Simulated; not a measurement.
Timings for AlBNH6: PBE0, CCSD(T) and more

AlBNH6 has 9 atoms, and is taken here with a charge of −1 and with spin multiplicity 1. A run at the CCSD(T)/def2-SVPD level (112 basis functions) needed 5.1 s, on 2 threads of an Arm Neoverse V2. Every run below took under ten seconds.

Neighbour distances include: Al–N 1.84 Å, Al–B 2.25 Å, B–N 1.53 Å, Al–H 1.62 to 1.77 Å. Single points, run with an electronic-structure code. Each run used 2 threads of an Arm Neoverse V2.

Method   Basis                        Energy (hartree)  Correlation energy (hartree)  HOMO–LUMO gap (eV)  Wall time  Notes
PBE0     def2-TZVPD (171 functions)   −325.52038        –                             4.94                2.7 s      also forces
MP2      def2-TZVPPD (224 functions)  −325.07328        −0.45635                      –                   2.9 s      7 frozen orbitals
CCSD(T)  def2-SVPD (112 functions)    −324.88865        −0.44501                      –                   5.1 s      7 frozen orbitals

No ratio to PBE0/def2-TZVPD is drawn for MP2/def2-TZVPPD or CCSD(T)/def2-SVPD, since the runs differ in settings.

The CCSD(T)/def2-SVPD run was launched with:
    dft run input.yaml --threads 2 --pin off --max-ram 4350MiB --events-out events.jsonl --progress --plain --runs-dir runs

Each time is the wall time of a single run on a shared host, where other jobs can slow it. The times of the program are those of a development build of December 2026. Unless noted, its times include a search for a lower state from other starts. The results hold for the settings shown, and need not be converged.
